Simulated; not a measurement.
Timings for C2H8HfO3Se: BLYP, CCSD(T) and more

C2H8HfO3Se (SMILES C[O][Hf]([OH])([SeH])[O]C) has 15 atoms, and is taken here as neutral and with spin multiplicity 1. A run at the CCSD(T)/def2-TZVPP level (371 basis functions) needed 15 s, on one NVIDIA H100 GPU and 2 threads of an AMD EPYC 7R13 (Zen 3).

Neighbour distances include: Hf–Se 2.62 Å, Hf–O 1.91 to 1.92 Å, C–O 1.39 Å, Se–H 1.47 Å. Single points, run with an electronic-structure code. Settings: core potential. Each run used one NVIDIA H100 GPU and 2 threads of an AMD EPYC 7R13 (Zen 3).

Method      Basis                       Energy (hartree)  Correlation energy (hartree)  HOMO–LUMO gap (eV)  Dipole (D)  Wall time  Notes
BLYP-D4     def2-TZVPP (371 functions)  −2756.60488       –                             4.35                –           2.1 s
revPBE-D4   def2-TZVPP (371 functions)  −2756.42147       –                             4.45                –           2.0 s
B97M-V      def2-TZVPP (371 functions)  −2756.14605       –                             4.93                –           3.2 s
r²SCAN-D4   def2-TZVPP (371 functions)  −2756.50268       –                             4.94                3.60        2.7 s      also forces
HSE06-D4    def2-TZVPP (371 functions)  −2756.00204       –                             5.65                –           2.2 s
PBE0-D4     def2-TZVPP (371 functions)  −2756.01587       –                             6.41                –           2.2 s
r²SCANh-D4  def2-TZVPP (371 functions)  −2756.46358       –                             5.66                –           2.9 s
B2PLYP      def2-TZVPP (371 functions)  −2755.94826       –                             –                   –           4.7 s      14 frozen orbitals
MP2         def2-QZVPP (695 functions)  −2754.84653       −2.09425                      –                   –           7.5 s      14 frozen orbitals
RPA@PBE     def2-TZVPP (371 functions)  −2755.15024       −2.56804                      –                   –           4.2 s      14 frozen orbitals
CCSD(T)     def2-TZVPP (371 functions)  −2754.44504       −1.75548                      –                   –           15 s       14 frozen orbitals

No ratio to BLYP-D4/def2-TZVPP is drawn for the higher levels, because of different settings or a GPU on a shared host.

The CCSD(T)/def2-TZVPP run was launched with:
    dft run in.yaml --threads 2 --pin off --events-out ev --progress --plain --max-ram 31744MiB --backend cuda --devices 0, --max-vram 18GiB

Times are wall-clock times, each measured once on a host shared with other jobs, which makes it rough. Other jobs may have used the GPU too. The program was a development build of December 2026, and later builds may differ in speed. Unless noted, its times include a search for a lower state from other starts. Results belong to these settings; their convergence is not shown here.
